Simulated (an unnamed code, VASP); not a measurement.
# Timings for YbPt2: PBE and r²SCAN

The system is a crystal of composition YbPt2. A run at the r²SCAN level (6 atoms, 4×4×4 k mesh) needed 9.4 min in VASP, with 1 MPI rank on an AMD EPYC 9R14 (Zen 4).

Starting cell: 6 atoms, space group Fd-3m, edges of 5.435 Å, angles of 60°, 18.92 Å³ per atom. Relaxation of cell and atoms, computed with the unnamed code. Settings: plane waves to 420 eV with PAW; an 8×8×8 k mesh; no spin polarisation; PBE. Result: relaxed volume 18.88 Å³/atom, no gap.

Another cell: 6 atoms, space group Fd-3m, edges of 5.283 Å, angles of 60°, 17.37 Å³ per atom. Single point, run with VASP 6.6.1. Settings: plane waves to 800 eV with PAW (Pt, Yb); a 4×4×4 k mesh; no spin polarisation. r²SCAN took 9.4 min with 1 MPI rank on an AMD EPYC 9R14 (Zen 4). Result: no gap, pressure 11.4 GPa.

The time of r²SCAN includes a first step with PBE, which took 3.0 min.

Each step of the r²SCAN run was launched with `mpirun -np 1 vasp_std > vasp.out`.

Each time is the wall time of a single run on a host shared with other jobs, which makes it rough. The results hold for the settings shown, and need not be converged.
